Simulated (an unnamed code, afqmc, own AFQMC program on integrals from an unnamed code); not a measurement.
# What PBE and CCSD(T) cost for CHGe

CHGe has 3 atoms, and is taken here as neutral and with spin multiplicity 4, which need not be its ground state. A run at the CCSD(T)/def2-QZVPP level (176 basis functions) needed 32 s in the unnamed code, on one NVIDIA H100 GPU and 1 thread of an AMD EPYC 7R13 (Zen 3).

Neighbour distances: Ge–C 1.99 Å, C–H 1.10 Å. Single points, run with the unnamed code.

| Method | Basis | Energy (hartree) | Correlation energy (hartree) | Wall time | Hardware | Notes |
| --- | --- | --- | --- | --- | --- | --- |
| BLYP | cc-pVDZ (46 functions) | −2115.53128 | – | 2.2 s | 1 thread, Arm Neoverse V2 | unrestricted |
| PBE | cc-pVDZ (46 functions) | −2115.11660 | – | 2.2 s | 1 thread, Arm Neoverse V2 | unrestricted |
| B97M-V | cc-pVDZ (46 functions) | −2115.08899 | – | 11 s | 1 thread, Arm Neoverse V2 | unrestricted |
| r²SCAN | cc-pVDZ (46 functions) | −2115.45100 | – | 6.0 s | 1 thread, Arm Neoverse V2 | unrestricted |
| HF | cc-pVDZ (46 functions) | −2113.65092 | – | 1.1 s | 1 thread, Arm Neoverse V2 | unrestricted |
| B3LYP | cc-pVDZ (46 functions) | −2115.53310 | – | 3.0 s | 1 thread, Arm Neoverse V2 | unrestricted |
| PBE0 | cc-pVDZ (46 functions) | −2115.17547 | – | 1.9 s | 1 thread, Arm Neoverse V2 | unrestricted |
| ωB97M-V | cc-pVDZ (46 functions) | −2115.35183 | – | 9.5 s | 1 thread, Arm Neoverse V2 | unrestricted |
| B2PLYP | cc-pVDZ (46 functions) | −2115.02505 | – | 1.7 s | 1 thread, Arm Neoverse V2 | 15 frozen orbitals; unrestricted |
| MP2 | def2-SVPD (66 functions) | −2113.53080 | −0.15239 | 6.5 s | 1 thread, Arm Neoverse V2 | 15 frozen orbitals; restricted open-shell; also forces |
| RPA@PBE | cc-pVDZ (46 functions) | −2113.91415 | −0.29083 | 3.9 s | 1 thread, Arm Neoverse V2 | 15 frozen orbitals; unrestricted |
| SC-NEVPT2(3,10) | def2-SVP (51 functions) | −2130.66687 | – | 15 s | 1 thread, Arm Neoverse V2 | frozen core; restricted open-shell; scalar-relativistic; also forces |
| CCSD(T) | cc-pVDZ (46 functions) | −2113.82701 | −0.17610 | 4.5 s | 1 thread, Arm Neoverse V2 | 15 frozen orbitals; unrestricted |
| CCSD(T) | def2-QZVPP (176 functions) | −2113.95933 | −0.22271 | 32 s | 1 × NVIDIA H100 + 1 thread, AMD EPYC 7R13 (Zen 3) | 15 frozen orbitals; unrestricted |
| CCSDT | 6-31G* (52 functions) | −2113.56073 | −0.17661 | 7.0 s | 1 thread, Arm Neoverse V2 | 15 frozen orbitals; restricted open-shell; no search from other starts |
| CCSDT(Q) | cc-pVDZ (46 functions) | −2113.82857 | −0.17765 | 13 s | 1 thread, Arm Neoverse V2 | 15 frozen orbitals; unrestricted |

No ratio to PBE/cc-pVDZ is drawn for the higher levels, because of different hardware or settings or searches for a lower state. CCSDT(Q)/cc-pVDZ lies 1.56 millihartree below CCSD(T)/cc-pVDZ.

The geometry is the same as above. Single point, computed with afqmc (an in-house AFQMC program). Settings: cc-pVDZ (46 functions); unrestricted; 9 correlated electrons; integrals made beforehand. AFQMC/HF (phaseless, with the HF trial state; statistical error 1.79 millihartree) result: energy −2113.82892 hartree.

The CCSD(T)/def2-QZVPP run was launched with `dft run in.yaml --threads 1 --pin off --events-out ev --progress --plain --max-ram 16896MiB --backend cuda --devices 0, --max-vram 18GiB`.

Each time is the wall time of a single run on a host shared with other jobs, which makes it rough. Other jobs may have used the GPU too. The times of the unnamed code are those of a development build of December 2026. Unless noted, its times include a search for a lower state from other starts. The results hold for the settings shown, and need not be converged.
